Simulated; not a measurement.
# SbN2H5O: results and run times by method

SbN2H5O has 9 atoms, and is taken here with a charge of −1 and with spin multiplicity 2. A run at the ωB97X/x2c-TZVPPall level (223 basis functions) finished in 21 s, on 4 threads of an Intel Xeon Platinum 8488C (Sapphire Rapids). Every run below took under a minute.

Neighbour distances: Sb–O 1.98 Å, Sb–N 2.00 to 2.02 Å, O–H 0.96 Å, N–H 1.01 Å. Single point with forces, run with an electronic-structure code. Settings: x2c-TZVPPall (223 functions); unrestricted. ωB97X took 21 s on 4 threads of an Intel Xeon Platinum 8488C (Sapphire Rapids). Result: energy −6668.84607 hartree.

Another geometry was used too. Neighbour distances: Sb–O 2.45 Å, Sb–N 2.20 to 2.35 Å, O–H 1.02 Å, N–H 0.52 to 1.26 Å. The geometry need not be a minimum. Single point, computed with an electronic-structure code. Settings: def2-mTZVP (113 functions); unrestricted; core potential. revPBE0-D3(BJ) took 1.8 s on 4 threads of an Intel Xeon Platinum 8488C (Sapphire Rapids). Result: energy −427.13740 hartree.

The ωB97X/x2c-TZVPPall run was launched with `dft run in.yaml --threads 4 --pin off --events-out ev --progress --plain --max-ram 10444MiB`.

Times are wall-clock times, each measured once on a shared host, where other jobs can slow it. The program was a development build of December 2026, and later builds may differ in speed. Unless noted, its times include a search for a lower state from other starts. The results hold for the settings shown, and need not be converged.
